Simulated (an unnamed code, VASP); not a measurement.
How long does r²SCAN take for LiMgBi?

The system is a crystal of composition LiMgBi. A run at the r²SCAN level (3 atoms, 10×10×10 k mesh) took 5.2 min in VASP, with 1 MPI rank on an Intel Xeon Platinum 8488C (Sapphire Rapids).

Starting cell: 3 atoms, space group F-43m, edges of 4.795 Å, angles of 60°, 25.98 Å³ per atom. Relaxation of cell and atoms, run with the unnamed code. Settings: plane waves to 420 eV with PAW; a 10×10×10 k mesh; no spin polarisation; PBE. Result: relaxed volume 26.54 Å³/atom, gap 0.41 eV.

The cell is the same as at the start above. Single point with fields on a grid, run with VASP 6.6.1. Settings: plane waves to 830 eV with PAW (Bi_d, Li_sv, Mg); a 10×10×10 k mesh; no spin polarisation. r²SCAN took 5.2 min with 1 MPI rank on an Intel Xeon Platinum 8488C (Sapphire Rapids). Result: gap 1.06 eV, pressure −0.2 GPa.

The time of r²SCAN includes a first step with PBE, which took 84 s.

Each step of the r²SCAN run was launched with:
    mpirun -np 1 vasp_std > vasp.out

Each time is the wall time of a single run on a host shared with other jobs, which makes it rough. Gaps are read on the k mesh, which can miss the band edges. The results hold for the settings shown, and need not be converged.
